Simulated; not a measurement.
# What PBE and r²SCAN cost for UB2O6

The system is a crystal of composition UB2O6. A run at the r²SCAN level (18 atoms, 6×6×3 k mesh) needed 3.8 min, on 1 thread of an Arm Neoverse V2. Every run below took under five minutes.

Cell: 18 atoms, space group C2/c, edges of 6.593, 6.593 and 10.453 Å, angles of 120.3°, 120.3° and 37°, 12.85 Å³ per atom. Single points with forces, stress, populations and field gradients, computed with an electronic-structure code. Settings: a 6×6×3 k mesh; no spin polarisation. Hardware for each run: 1 thread of an Arm Neoverse V2.
- PBE (plane waves to 550 eV with PAW): 66 s; gap 2.40 eV, pressure 3.1 GPa, largest force 0.017 eV/Å
- r²SCAN (plane waves to 500 eV with PAW): 3.8 min; gap 2.75 eV, pressure −1.1 GPa, largest force 0.606 eV/Å

No cost ratio is given, since the runs differ in settings.

The r²SCAN run was launched with `dft run input.yaml --threads 1 --pin off --max-ram 3072MiB --backend cpu --events-out ev --progress --plain --runs-dir out`.

Each time is the wall time of a single run on a host shared with other jobs, which makes it rough. The program was a development build of December 2026, and later builds may differ in speed. Gaps are read on the k mesh, which can miss the band edges. Results belong to these settings; their convergence is not shown here.
